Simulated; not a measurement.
# How long does r²SCAN take for PdAuO2?

The system is a crystal of composition PdAuO2. A run at the r²SCAN level (8 atoms, 12×12×4 k mesh) finished in 3.7 min, on 2 threads of an Intel Xeon Platinum 8259CL (Cascade Lake).

Cell: 8 atoms, space group P6_3/mmc, edges of 3.269, 3.269 and 12.087 Å, angles of 90°, 90° and 120°, 13.99 Å³ per atom. Single points with forces, stress, bands on a path, DOS, Bader charges, populations and fields on a grid, run with an electronic-structure code. Settings: a 12×12×4 k mesh. Each run used 2 threads of an Intel Xeon Platinum 8259CL (Cascade Lake).

| Method | Basis | Gap (eV) | Pressure (GPa) | Largest force (eV/Å) | Net moment (μB) | Wall time | Notes |
| --- | --- | --- | --- | --- | --- | --- | --- |
| LDA | PAW, 420 eV | none | −12.4 | 0.045 | – | 83 s | no spin polarisation |
| PBE | PAW, 420 eV | none | 0.0 | 0.000 | – | 84 s | no spin polarisation |
| r²SCAN | PAW, 500 eV | none | −4.6 | 0.103 | 1.65 | 3.7 min | spin-polarised |

No ratio to PBE is drawn for r²SCAN, since the runs differ in settings.

The r²SCAN run was launched with `dft run input.yaml --threads 2 --pin off --max-ram 5120MiB --backend cpu --events-out ev --progress --plain --runs-dir out`.

Times are wall-clock times, each measured once on a host shared with other jobs, which makes it rough. The program was a development build of December 2026, and later builds may differ in speed. With spin, its times can include a search for a lower state. Some runs may not have reached the lowest state. Results belong to these settings; their convergence is not shown here.
